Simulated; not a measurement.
What PBE and B3LYP cost for CH8BNSi

CH8BNSi (SMILES BC(N)[SiH3]) has 12 atoms, and is taken here as neutral and with spin multiplicity 1. A geometry optimisation at the B3LYP/def2-SVP level (100 basis functions) finished in 51 s, on 2 threads of an Arm Neoverse V1. Every run below took under a minute.

Neighbour distances at the start include: Si–C 1.91 Å, C–N 1.46 Å, B–C 1.53 Å, Si–H 1.42 to 1.53 Å. Geometry optimisations, computed with an electronic-structure code. Settings: def2-SVP (100 functions).

Method  Energy (hartree)  Dipole (D)  Wall time  Hardware
PBE-D4  −411.48620        4.98        57 s       2 threads, AMD EPYC 7B13 (Zen 3)
B3LYP   −411.82027        1.36        51 s       2 threads, Arm Neoverse V1

No cost ratio is given, since the runs differ in hardware and settings.

The B3LYP run was launched with:
    dft run input.yaml --threads 2 --pin off --max-ram 3072MiB --backend cpu --events-out ev --progress --plain --runs-dir out

Times are wall-clock times, each measured once on a shared host, where other jobs can slow it. The program was a development build of December 2026, and later builds may differ in speed. Unless noted, its times include a search for a lower state from other starts. Results belong to these settings; their convergence is not shown here.
